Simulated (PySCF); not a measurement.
# Timings for C5H6O2: KT3, PBE0 and more

C5H6O2 (SMILES C=COC(=O)C=C) has 13 atoms, and is taken here as neutral and with spin multiplicity 1. An NMR calculation at the PBE0/pcSseg-2 level (336 basis functions) finished in 2.1 min in PySCF, on 2 threads of an Intel Xeon at 2.5 GHz. Every run below took under five minutes.

Neighbour distances: C–O 1.20 to 1.37 Å, C–C 1.32 to 1.47 Å, C–H 1.08 Å. NMR calculations, run with PySCF 2.14.0 (with in-house routines). Settings: pcSseg-2 (336 functions); density fitting. Each run used 2 threads of an Intel Xeon at 2.5 GHz.

| Method | Mean C shielding (ppm) | Mean H shielding (ppm) | HOMO–LUMO gap (eV) | Wall time | Notes |
| --- | --- | --- | --- | --- | --- |
| KT3 | 51.9 | 25.51 | 3.65 | 2.2 min |  |
| B97-2 | 45.4 | 25.35 | 5.34 | 1.8 min |  |
| PBE0 | 43.1 | 25.17 | 5.64 | 2.1 min | also field gradients and fields on a grid |
| ωB97X-D | 42.1 | 25.27 | 9.26 | 2.1 min |  |

At the same numerical settings on the same kind of machine, ωB97X-D took about as long as KT3. No ratio to KT3 is drawn for PBE0, since the runs differ in settings.

Each time is the wall time of a single run on a host shared with other jobs, which makes it rough. Results belong to these settings; their convergence is not shown here.
